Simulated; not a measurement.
# C6H5F3Ti: results and run times by method

C6H5F3Ti has 15 atoms, and is taken here as neutral and with spin multiplicity 3, which need not be its ground state. A run at the PBE0-D4/def2-TZVP level (354 basis functions) needed 1.7 min, on 4 threads of an Arm Neoverse V1.

Neighbour distances: Ti–F 1.74 to 1.75 Å, Ti–C 2.03 Å, C–C 1.40 to 1.41 Å, C–H 1.09 to 1.10 Å. Single points, computed with an electronic-structure code. Settings: def2-TZVP (354 functions); unrestricted; no search from other starts. Each one ran with 4 threads of an Arm Neoverse V1.
- PBE-D4 (started from an earlier run): 33 s; energy −1380.19075 hartree
- r²SCAN-D4 (started from an earlier run): 3.2 min; energy −1380.69507 hartree
- PBE0-D4: 1.7 min; energy −1380.20064 hartree

No ratio to PBE-D4 is drawn for r²SCAN-D4 or PBE0-D4, because of different settings or a start from an earlier run.

The PBE0-D4 run was launched with `dft run in.yaml --threads 4 --pin off --events-out ev --progress --plain --max-ram 4787MiB`.

Times are wall-clock times, each measured once on a host shared with other jobs, which makes it rough. The times of the program are those of a development build of December 2026. The results hold for the settings shown, and need not be converged.
